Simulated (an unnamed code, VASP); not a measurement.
# Ga27As26: results and run times by method

The system is a supercell of composition Ga27As26 with a charge of +1 per cell. A run at the HSE06 level (53 atoms, 1×1×1 k mesh) finished in 44 min in VASP, with 1 MPI rank on an AMD EPYC (Zen 5).

Cell: 53 atoms, edges of 12.020 Å, angles of 60°, 23.17 Å³ per atom. Single points with forces, run with the unnamed code. Settings: a 2×2×2 shifted k mesh; no spin polarisation. Hardware for each run: one NVIDIA H100 GPU and 2 threads of an AMD EPYC 7R13 (Zen 3).

| Method | Basis | Gap (eV) | Largest force (eV/Å) | Notes |
| --- | --- | --- | --- | --- |
| PBE | PAW, 420 eV | 0.63 | 0.004 | started from an earlier run; also populations and analysis of states |
| r²SCAN | PAW, 500 eV | 0.84 | 0.197 |  |

The cell is the same as above. Single points with forces and stress, run with VASP 6.6.1. Settings: plane waves to 400 eV with PAW (As, Ga_d); a 1×1×1 k mesh; no spin polarisation. Each run used 1 MPI rank on an AMD EPYC (Zen 5).

| Method | Largest force (eV/Å) | Wall time | Notes |
| --- | --- | --- | --- |
| PBE | 0.452 | 6.8 min |  |
| HSE06 | 0.644 | 44 min | PRECFOCK = Fast |

With matching settings and hardware, HSE06 took about 6.5 times as long as PBE. The time of HSE06 includes a first step with PBE, which took 5.6 min.

Each step of the HSE06 run was launched with `mpirun -np 1 vasp_gam > vasp.out`.

Times are wall-clock times, each measured once on a host shared with other jobs, which makes it rough. The unnamed code was a development build of December 2026. Gaps lie between the cell's highest filled and lowest empty level on the k mesh. The results hold for the settings shown, and need not be converged.
